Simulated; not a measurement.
# Si2H3OF at 6 levels of theory: results, times and hardware

Si2H3OF has 7 atoms, and is taken here as neutral and with spin multiplicity 1. A run at the CCSD(T)/def2-TZVPP level (188 basis functions) finished in 48 s, on 2 threads of an Arm Neoverse V1. Every run below took under a minute.

Neighbour distances: Si–F 1.62 Å, Si–O 1.51 Å, Si–H 1.48 Å. No bond of normal length joins SiO and SiH3F, which come within 2.76 Å. Single points, computed with an electronic-structure code. Settings: def2-TZVPP (188 functions). Each run used 2 threads of an Arm Neoverse V1.

| Method | Energy (hartree) | Correlation energy (hartree) | HOMO–LUMO gap (eV) | Wall time | Notes |
| --- | --- | --- | --- | --- | --- |
| PBE-D4 | −755.54069 | – | – | 1.9 s |  |
| r²SCAN-D4 | −755.87792 | – | – | 4.2 s |  |
| B3LYP-D4 | −756.06960 | – | – | 2.9 s |  |
| PBE0-D4 | −755.58731 | – | 6.78 | 2.7 s |  |
| ωB97M-V | −755.93121 | – | – | 9.0 s |  |
| CCSD(T) | −754.84864 | −0.77217 | – | 48 s | 12 frozen orbitals |

At the same numerical settings on the same kind of machine, r²SCAN-D4 took about 2.1 times as long as PBE-D4, ωB97M-V about 4.6 times and CCSD(T) about 24 times.

The CCSD(T) run was launched with `dft run in.yaml --threads 2 --pin off --events-out ev --progress --plain --max-ram 4352MiB`.

Each time is the wall time of a single run on a host shared with other jobs, which makes it rough. The times of the program are those of a development build of December 2026. Unless noted, its times include a search for a lower state from other starts. The results hold for the settings shown, and need not be converged.
